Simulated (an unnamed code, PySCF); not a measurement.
# The cost of calculations on C3H8Si2

C3H8Si2 (SMILES C#C[SiH2]C[SiH3]) has 13 atoms, and is taken here as neutral and with spin multiplicity 1. A run at the CCSD(T)/def2-TZVPP level (289 basis functions) needed 3.5 min in the unnamed code, on 4 threads of an Arm Neoverse V1.

Neighbour distances: Si–C 1.83 to 1.87 Å, C–C 1.21 Å, Si–H 1.49 Å, C–H 1.07 to 1.10 Å. Single points, computed with the unnamed code. Each one ran with 4 threads of an Arm Neoverse V1.

| Method | Basis | Energy (hartree) | Correlation energy (hartree) | HOMO–LUMO gap (eV) | Dipole (D) | Wall time | Notes |
| --- | --- | --- | --- | --- | --- | --- | --- |
| PBE-D4 | def2-TZVPP (289 functions) | −697.65872 | – | 5.83 | 1.13 | 3.1 s | also forces |
| r²SCAN-D4 | def2-TZVPP (289 functions) | −697.99647 | – | 6.35 | 1.18 | 6.0 s | also forces |
| B3LYP-D4 | def2-TZVPP (289 functions) | −698.19414 | – | 7.49 | 1.11 | 6.5 s | also forces |
| PBE0-D4 | def2-TZVPP (289 functions) | −697.73371 | – | 7.93 | – | 3.7 s |  |
| ωB97X-V | def2-TZVPP (289 functions) | −697.99846 | – | 12.35 | – | 10 s |  |
| B2PLYP | def2-TZVPP (289 functions) | −697.77358 | – | – | – | 7.5 s | 13 frozen orbitals |
| MP2 | def2-QZVPP (551 functions) | −696.94918 | −0.77595 | – | – | 31 s | 13 frozen orbitals |
| CCSD(T) | def2-TZVPP (289 functions) | −696.96937 | −0.81927 | – | – | 3.5 min | 13 frozen orbitals |

With matching settings and hardware, r²SCAN-D4/def2-TZVPP took about 2.0 times as long as PBE-D4/def2-TZVPP, and B3LYP-D4/def2-TZVPP about 2.1 times. No ratio to PBE-D4/def2-TZVPP is drawn for the other higher levels, since the runs differ in settings.

Another geometry was used too. Neighbour distances: Si–C 1.85 to 1.90 Å, C–C 1.20 Å, Si–H 1.46 to 1.47 Å, C–H 1.05 to 1.09 Å. NMR calculations with field gradients, run with PySCF 2.14.0 (with in-house routines). Settings: pcSseg-1 (139 functions); density fitting. Hardware for each run: 1 thread of an Arm Neoverse V2.

| Method | Mean C shielding (ppm) | Mean H shielding (ppm) | HOMO–LUMO gap (eV) |
| --- | --- | --- | --- |
| BLYP | 120.1 | 28.93 | 5.97 |
| PBE0 | 126.6 | 28.83 | 8.12 |

The CCSD(T)/def2-TZVPP run was launched with `dft run in.yaml --threads 4 --pin off --events-out ev --progress --plain --max-ram 10444MiB`.

Each time is the wall time of a single run on a shared host, where other jobs can slow it. The unnamed code was a development build of December 2026, and later builds may differ in speed. Unless noted, its times include a search for a lower state from other starts. Results belong to these settings; their convergence is not shown here.
